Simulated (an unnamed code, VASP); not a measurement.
# What HSE06 cost for Mg32S31

The system is a supercell of composition Mg32S31 with a charge of −1 per cell. A run at the HSE06 level (63 atoms, 1×1×1 shifted k mesh) needed 28 s in the unnamed code, on one NVIDIA GB200 GPU and 8 threads of an Arm Neoverse V2.

Cell: 63 atoms, edges of 10.364 Å, angles of 90°, 17.67 Å³ per atom. Single point with forces, populations and analysis of states, computed with the unnamed code. Settings: plane waves to 420 eV with PAW; a 1×1×1 shifted k mesh; spin-polarised; symmetry off. HSE06 took 28 s on one NVIDIA GB200 GPU and 8 threads of an Arm Neoverse V2. Result: largest force 0.187 eV/Å.

At one k point in this cell, the results of HSE06 may be off.

The cell is the same as above. Single point with forces, stress and populations, run with VASP 6.6.1. Settings: plane waves to 520 eV with PAW (Mg, S); a 1×1×1 shifted k mesh; spin-polarised; symmetry off; PBEsol. Result: no gap, largest force 0.029 eV/Å.

The HSE06 run was launched with `dft run in.yaml --threads 8 --pin off --max-ram 118750MiB --runs-dir r --events-out ev --progress --plain --backend cuda --devices 0, --max-vram 170GiB`.

Each time is the wall time of a single run on a host shared with other jobs, which makes it rough. Other jobs may have used the GPU too. The times of the unnamed code are those of a development build of December 2026. With spin, its times can include a search for a lower state. The 1×1×1 mesh is coarse, and a denser one would cost more. The results hold for the settings shown, and need not be converged.
